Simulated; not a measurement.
# How long does r²SCAN take for La37O54?

The system is a supercell of composition La37O54. A run at the r²SCAN level (91 atoms, 1×1×1 k mesh) finished in 5.8 s, on one NVIDIA H100 GPU and 4 threads of an AMD EPYC 7R13 (Zen 3).

Cell: 91 atoms, edges of 11.822, 11.822 and 12.376 Å, angles of 90°, 90° and 120°, 16.46 Å³ per atom. Single points with forces, computed with an electronic-structure code. Settings: a 1×1×1 k mesh; spin-polarised; total moment held. Each run used one NVIDIA H100 GPU and 4 threads of an AMD EPYC 7R13 (Zen 3).

| Method | Basis | Gap (eV) | Largest force (eV/Å) | Net moment (μB) | Wall time | Notes |
| --- | --- | --- | --- | --- | --- | --- |
| PBE | PAW (an earlier set), 420 eV | 0.15 | 0.028 | 1.00 | 4.9 s | started from an earlier run |
| r²SCAN | PAW (an earlier set), 500 eV | 0.26 | 0.128 | 1.00 | 5.8 s |  |

No cost ratio is given, since the runs differ in settings.

Times are wall-clock times, each measured once on a host shared with other jobs, which makes it rough. Other jobs may have used the GPU too. The program was a development build of December 2026, and later builds may differ in speed. With spin, its times can include a search for a lower state. Gaps lie between the cell's highest filled and lowest empty level on the k mesh. The results hold for the settings shown, and need not be converged.
